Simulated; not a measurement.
# Timings for C6H4Si: HF and r²SCAN

C6H4Si (SMILES [CH][C][C][C][C+]([CH2+])[SiH-2]) has 11 atoms, and is taken here as neutral and with spin multiplicity 1. A run at the r²SCAN-D4/def2-SVP level (122 basis functions) finished in 2.1 s, on 2 threads of an Arm Neoverse V2.

Neighbour distances: Si–C 1.91 Å, C–C 1.21 to 1.40 Å, Si–H 1.50 Å, C–H 1.05 to 1.08 Å. Single points, computed with an electronic-structure code. Each run used 2 threads of an Arm Neoverse V2.
- r²SCAN-D4 (def2-SVP, 122 functions; no search from other starts): 2.1 s; energy −519.88217 hartree, HOMO–LUMO gap 1.89 eV
- HF (STO-3G, 43 functions): 0.18 s; energy −512.08505 hartree

No ratio is drawn from the two times, since the runs differ in settings.

The r²SCAN-D4/def2-SVP run was launched with `dft run input.yaml --threads 2 --pin off --max-ram 5220MiB --events-out events.jsonl --progress --plain --runs-dir runs`.

Times are wall-clock times, each measured once on a shared host, where other jobs can slow it. The program was a development build of December 2026, and later builds may differ in speed. Unless noted, its times include a search for a lower state from other starts. The results hold for the settings shown, and need not be converged.
